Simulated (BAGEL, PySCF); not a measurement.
# How long does MP2 take for SiNH3ClF?

SiNH3ClF has 7 atoms, and is taken here with a charge of +1 and with spin multiplicity 2. A run at the MP2/x2c-TZVPPall level (188 basis functions) took 80 s in PySCF, on 1 thread of an Arm Neoverse V1.

Neighbour distances include: Si–Cl 2.04 Å, Si–F 1.59 Å, Si–N 1.69 Å, Si–H 1.47 Å. Single point, run with PySCF 2.14.0. Settings: x2c-TZVPPall (188 functions); unrestricted; sfX2C. MP2 (12 frozen orbitals) took 80 s on 1 thread of an Arm Neoverse V1. Result: energy −906.82211 hartree, correlation energy −0.71616 hartree.

The geometry is the same as above. Single point, computed with BAGEL 1.2.2. Settings: def2-SVP (79 functions); unrestricted; density fitting with qzvpp-jkfit. HF took 8.1 s on 1 thread of an Arm Neoverse V2. Result: energy −903.44372 hartree.

The MP2/x2c-TZVPPall run was launched with `OMP_NUM_THREADS=1 python calc.py`.

Times are wall-clock times, each measured once on a host shared with other jobs, which makes it rough. Results belong to these settings; their convergence is not shown here.
